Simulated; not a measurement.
# What HF and r²SCAN cost for C2H8OSiZn

C2H8OSiZn has 13 atoms, and is taken here as neutral and with spin multiplicity 1. A run at the r²SCAN-D4/def2-SVP level (131 basis functions) finished in 3.9 s, on 2 threads of an Arm Neoverse V1. Every run below took under ten seconds.

Neighbour distances include: Zn–Si 2.71 Å, Si–O 1.66 Å, Si–C 1.91 Å, C–C 1.52 Å. Single points, computed with an electronic-structure code. Hardware for each run: 2 threads of an Arm Neoverse V1.

| Method | Basis | Energy (hartree) | Wall time | Notes |
| --- | --- | --- | --- | --- |
| r²SCAN-D4 | def2-SVP (131 functions) | −2224.55458 | 3.9 s | no search from other starts |
| HF | STO-3G (50 functions) | −2196.10036 | 2.4 s |  |

No cost ratio is given, since the runs differ in settings.

The r²SCAN-D4/def2-SVP run was launched with `dft run input.yaml --threads 2 --pin off --max-ram 4350MiB --events-out events.jsonl --progress --plain --runs-dir runs`.

Times are wall-clock times, each measured once on a shared host, where other jobs can slow it. The times of the program are those of a development build of December 2026. Unless noted, its times include a search for a lower state from other starts. Results belong to these settings; their convergence is not shown here.
